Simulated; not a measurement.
Timings for C2FNaSe: HF and r²SCAN

C2FNaSe (SMILES F[Se][C]1=[C+][Na-]1) has 5 atoms, and is taken here as neutral and with spin multiplicity 1. A run at the r²SCAN-D4/def2-SVP level (89 basis functions) finished in 2.4 s, on 1 thread of an Arm Neoverse V2.

Neighbour distances: Se–F 1.94 Å, C–Se 1.82 Å, Na–C 2.17 to 2.47 Å, C–C 1.22 Å. Single points, computed with an electronic-structure code. Each run used 1 thread of an Arm Neoverse V2.

Method     Basis                    Energy (hartree)  Wall time  Notes
r²SCAN-D4  def2-SVP (89 functions)  −2739.18992       2.4 s      no search from other starts
HF         STO-3G (42 functions)    −2706.10797       0.26 s

No cost ratio is given, since the runs differ in settings.

The r²SCAN-D4/def2-SVP run was launched with:
    dft run input.yaml --threads 1 --pin off --max-ram 2610MiB --events-out events.jsonl --progress --plain --runs-dir runs

Times are wall-clock times, each measured once on a host shared with other jobs, which makes it rough. The program was a development build of December 2026, and later builds may differ in speed. Unless noted, its times include a search for a lower state from other starts. The results hold for the settings shown, and need not be converged.
